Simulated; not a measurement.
# The cost of calculations on CH4OSi2

CH4OSi2 has 8 atoms, and is taken here as neutral and with spin multiplicity 1. A run at the CCSD(T)/def2-TZVPP level (202 basis functions) finished in 68 s, on 2 threads of an Arm Neoverse V2.

Neighbour distances include: Si–Si 2.22 Å, Si–O 1.64 Å, C–O 1.41 Å, Si–H 1.49 Å. Single points, run with an electronic-structure code. Settings: def2-TZVPP (202 functions). Hardware for each run: 2 threads of an Arm Neoverse V2.
- PBE-D4: 3.6 s; energy −694.28219 hartree
- r²SCAN-D4: 5.5 s; energy −694.58634 hartree
- B3LYP-D4: 4.2 s; energy −694.76188 hartree
- PBE0-D4: 4.1 s; energy −694.33548 hartree, HOMO–LUMO gap 1.94 eV
- ωB97M-V: 25 s; energy −694.62053 hartree
- CCSD(T) (12 frozen orbitals): 68 s; energy −693.59662 hartree, correlation energy −0.68502 hartree

At the same numerical settings on the same kind of machine, r²SCAN-D4 took about 1.5 times as long as PBE-D4, ωB97M-V about 6.9 times and CCSD(T) about 19 times.

The CCSD(T) run was launched with `dft run in.yaml --threads 2 --pin off --events-out ev --progress --plain --max-ram 4352MiB`.

Times are wall-clock times, each measured once on a shared host, where other jobs can slow it. The times of the program are those of a development build of December 2026. Unless noted, its times include a search for a lower state from other starts. The results hold for the settings shown, and need not be converged.
